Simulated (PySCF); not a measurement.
# What HSE06 and ωB97X cost for C2H5BrSi

C2H5BrSi (SMILES [CH2+][Si](C)Br) has 9 atoms, and is taken here with a charge of +1 and with spin multiplicity 2. A run at the ωB97X-D3(BJ)/def2-TZVP level (177 basis functions) finished in 16 s in PySCF, on 1 thread of an Arm Neoverse V2.

Neighbour distances: Si–Br 2.14 Å, Si–C 1.80 to 1.83 Å, C–H 1.10 to 1.11 Å. Single points, computed with PySCF 2.14.0 (with in-house routines). Settings: unrestricted; density fitting. Hardware for each run: 1 thread of an Arm Neoverse V2.

| Method | Basis | Energy (hartree) | Wall time |
| --- | --- | --- | --- |
| HSE06 | 6-31G (68 functions) | −2941.60828 | 6.9 s |
| ωB97X-D3(BJ) | def2-TZVP (177 functions) | −2942.60920 | 16 s |

No cost ratio is given, since the runs differ in settings.

Times are wall-clock times, each measured once on a host shared with other jobs, which makes it rough. The results hold for the settings shown, and need not be converged.
